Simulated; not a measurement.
# How long does MP2 take for SnHOClF?

SnHOClF has 5 atoms, and is taken here with a charge of +1 and with spin multiplicity 1. A run at the MP2/def2-SVP level (77 basis functions) took 8.4 s, on 1 thread of an Arm Neoverse V2.

Neighbour distances: Sn–Cl 2.29 Å, Sn–F 1.90 Å, Sn–O 1.97 Å, Sn–H 1.69 Å. Single points, computed with an electronic-structure code. Settings: def2-SVP (77 functions); core potential. Each one ran with 1 thread of an Arm Neoverse V2.

| Method | Energy (hartree) | Correlation energy (hartree) | HOMO–LUMO gap (eV) | Wall time | Notes |
| --- | --- | --- | --- | --- | --- |
| PBE | −849.04150 | – | – | 18 s |  |
| revPBE | −849.30916 | – | – | 19 s |  |
| r²SCAN | −849.35684 | – | – | 43 s |  |
| HF | −846.94271 | – | 7.42 | 4.8 s |  |
| B3LYP | −849.45715 | – | 1.00 | 27 s |  |
| CAM-B3LYP | −849.30060 | – | 3.22 | 14 s |  |
| PBE0 | −849.04353 | – | 1.28 | 15 s |  |
| MP2 | −847.49144 | −0.54873 | – | 8.4 s | 11 frozen orbitals |

No ratio to PBE is drawn for the higher levels, because of searches for a lower state.

The MP2 run was launched with `dft run job.yaml --threads 1 --pin off --max-ram 2610MiB --events-out events.jsonl --progress --plain --runs-dir runs`.

Each time is the wall time of a single run on a host shared with other jobs, which makes it rough. The program was a development build of December 2026, and later builds may differ in speed. Unless noted, its times include a search for a lower state from other starts. Results belong to these settings; their convergence is not shown here.
